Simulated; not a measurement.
# Timings for C5H8O3: r²SCAN, CCSD(T) and more

C5H8O3 (SMILES CCC(=O)OC=CO) has 16 atoms, and is taken here as neutral and with spin multiplicity 1. A run at the CCSD(T)/def2-SVP level (152 basis functions) took 71 s, on 2 threads of an Intel Xeon Platinum 8259CL (Cascade Lake). Every run below took under five minutes.

Neighbour distances: C–O 1.21 to 1.38 Å, C–C 1.34 to 1.52 Å, O–H 0.97 Å, C–H 1.09 to 1.10 Å. Single points, run with an electronic-structure code. Hardware for each run: 2 threads of an Intel Xeon Platinum 8259CL (Cascade Lake).

| Method | Basis | Energy (hartree) | Correlation energy (hartree) | Wall time | Notes |
| --- | --- | --- | --- | --- | --- |
| MP2 | def2-TZVPP (360 functions) | −420.25655 | −1.51636 | 20 s | 8 frozen orbitals |
| CCSD(T) | def2-SVP (152 functions) | −419.56757 | −1.31688 | 71 s | 8 frozen orbitals |

No cost ratio is given, since the runs differ in settings.

Another geometry was used too. Neighbour distances: C–O 1.21 to 1.40 Å, C–C 1.33 to 1.53 Å, O–H 0.99 Å, C–H 1.08 to 1.09 Å. Single point, computed with an electronic-structure code. Settings: def2-SVP (152 functions); no search from other starts. r²SCAN-D4 took 3.6 s on 2 threads of an Intel Xeon Platinum 8259CL (Cascade Lake). Result: energy −420.46789 hartree, HOMO–LUMO gap 4.18 eV.

The CCSD(T)/def2-SVP run was launched with `dft run input.yaml --threads 2 --pin off --max-ram 5220MiB --events-out events.jsonl --progress --plain --runs-dir runs`.

Each time is the wall time of a single run on a host shared with other jobs, which makes it rough. The times of the program are those of a development build of December 2026. Unless noted, its times include a search for a lower state from other starts. The results hold for the settings shown, and need not be converged.
